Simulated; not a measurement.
# The cost of calculations on C4H11FSi

C4H11FSi (SMILES CC(C)[SiH](C)F) has 17 atoms, and is taken here as neutral and with spin multiplicity 1. A run at the r²SCAN-D4/def2-SVP level (143 basis functions) took 3.3 s, on 2 threads of an Arm Neoverse V1. Every run below took under ten seconds.

Neighbour distances include: Si–F 1.62 Å, Si–C 1.89 to 1.91 Å, C–C 1.53 Å, Si–H 1.46 Å. Single points, run with an electronic-structure code. Each one ran with 2 threads of an Arm Neoverse V1.

| Method | Basis | Energy (hartree) | Wall time | Notes |
| --- | --- | --- | --- | --- |
| r²SCAN-D4 | def2-SVP (143 functions) | −548.00393 | 3.3 s | no search from other starts |
| HF | STO-3G (45 functions) | −539.73593 | 0.28 s |  |

No cost ratio is given, since the runs differ in settings.

The r²SCAN-D4/def2-SVP run was launched with `dft run input.yaml --threads 2 --pin off --max-ram 4350MiB --events-out events.jsonl --progress --plain --runs-dir runs`.

Each time is the wall time of a single run on a shared host, where other jobs can slow it. The program was a development build of December 2026, and later builds may differ in speed. Unless noted, its times include a search for a lower state from other starts. Results belong to these settings; their convergence is not shown here.
